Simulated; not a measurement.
What PBE and PBE0 cost for C6H3F2

C6H3F2 has 11 atoms, and is taken here with a charge of −1 and with spin multiplicity 1. A run at the PBE0-D4/def2-SVPD level (190 basis functions) took 1.0 s, on 8 threads of an Intel Xeon Platinum 8488C (Sapphire Rapids). Every run below took under ten seconds.

Neighbour distances: C–F 1.37 to 1.38 Å, C–C 1.37 to 1.40 Å, C–H 1.08 to 1.09 Å. Single points, run with an electronic-structure code. Each one ran with 8 threads of an Intel Xeon Platinum 8488C (Sapphire Rapids).

Method     Basis                      Energy (hartree)  Wall time  Notes
LDA        def2-TZVPPD                −426.91474        1.5 s
PBE-D4     def2-TZVPPD                −429.80965        2.6 s
r²SCAN-D4  def2-TZVPPD                −430.06249        3.9 s
B3LYP-D4   def2-TZVPPD                −430.29592        3.0 s
PBE0-D4    def2-SVPD (190 functions)  −429.34890        1.0 s
ωB97M-V    def2-TZVPPD                −430.14478        6.6 s
B2PLYP     def2-TZVPPD                −429.96817        6.9 s      8 frozen orbitals

On like hardware and at like settings, r²SCAN-D4/def2-TZVPPD took about 1.5 times as long as PBE-D4/def2-TZVPPD, ωB97M-V/def2-TZVPPD about 2.6 times and B2PLYP/def2-TZVPPD about 2.7 times. No ratio to PBE-D4/def2-TZVPPD is drawn for PBE0-D4/def2-SVPD, since the runs differ in settings.

The PBE0-D4/def2-SVPD run was launched with:
    dft run input.yaml --threads 8 --pin off --max-ram 22528MiB --backend cpu --events-out ev --progress --plain --runs-dir out

Each time is the wall time of a single run on a host shared with other jobs, which makes it rough. The program was a development build of December 2026, and later builds may differ in speed. Unless noted, its times include a search for a lower state from other starts. The results hold for the settings shown, and need not be converged.
